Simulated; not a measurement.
# C2H6AgClSi at 2 levels of theory: results, times and hardware

C2H6AgClSi (SMILES CC[Si+](Cl)[AgH-]) has 11 atoms, and is taken here as neutral and with spin multiplicity 1. A run at the r²SCAN-D4/def2-SVP level (125 basis functions) finished in 5.1 s, on 2 threads of an Intel Xeon at 2.5 GHz (Skylake/Cascade Lake). Every run below took under ten seconds.

Neighbour distances include: Ag–Si 2.46 Å, Si–Cl 2.04 Å, Si–C 1.93 Å, C–C 1.53 Å. Single points, computed with an electronic-structure code. Each one ran with 2 threads of an Intel Xeon at 2.5 GHz (Skylake/Cascade Lake).

| Method | Basis | Energy (hartree) | Wall time | Notes |
| --- | --- | --- | --- | --- |
| r²SCAN-D4 | def2-SVP (125 functions) | −976.13578 | 5.1 s | no search from other starts; core potential |
| HF | STO-3G (61 functions) | −5965.04913 | 2.9 s |  |

No ratio is drawn from the two times, since the runs differ in settings.

The r²SCAN-D4/def2-SVP run was launched with `dft run input.yaml --threads 2 --pin off --max-ram 4350MiB --events-out events.jsonl --progress --plain --runs-dir runs`.

Times are wall-clock times, each measured once on a shared host, where other jobs can slow it. The program was a development build of December 2026, and later builds may differ in speed. Unless noted, its times include a search for a lower state from other starts. Results belong to these settings; their convergence is not shown here.
